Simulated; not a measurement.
# ZnSiNH5S: results and run times by method

ZnSiNH5S has 9 atoms, and is taken here as neutral and with spin multiplicity 1. A run at the CCSD(T)/def2-SVP level (106 basis functions) finished in 11 s, on 2 threads of an Arm Neoverse V1. Every run below took under a minute.

Neighbour distances include: Zn–S 2.30 Å, Zn–Si 2.87 Å, Zn–N 2.19 Å, Si–S 2.09 Å. Single points, run with an electronic-structure code. Hardware for each run: 2 threads of an Arm Neoverse V1.
- PBE0 (def2-TZVPD, 222 functions; also forces): 10 s; energy −2524.40218 hartree, HOMO–LUMO gap 6.26 eV, dipole 4.10 D
- MP2 (def2-TZVPP, 249 functions; 16 frozen orbitals): 7.2 s; energy −2523.12681 hartree, correlation energy −1.35856 hartree
- CCSD(T) (def2-SVP, 106 functions; 16 frozen orbitals): 11 s; energy −2522.02960 hartree, correlation energy −0.81560 hartree

No ratio to PBE0/def2-TZVPD is drawn for MP2/def2-TZVPP or CCSD(T)/def2-SVP, since the runs differ in settings.

The CCSD(T)/def2-SVP run was launched with `dft run input.yaml --threads 2 --pin off --max-ram 4350MiB --events-out events.jsonl --progress --plain --runs-dir runs`.

Times are wall-clock times, each measured once on a host shared with other jobs, which makes it rough. The times of the program are those of a development build of December 2026. Unless noted, its times include a search for a lower state from other starts. The results hold for the settings shown, and need not be converged.
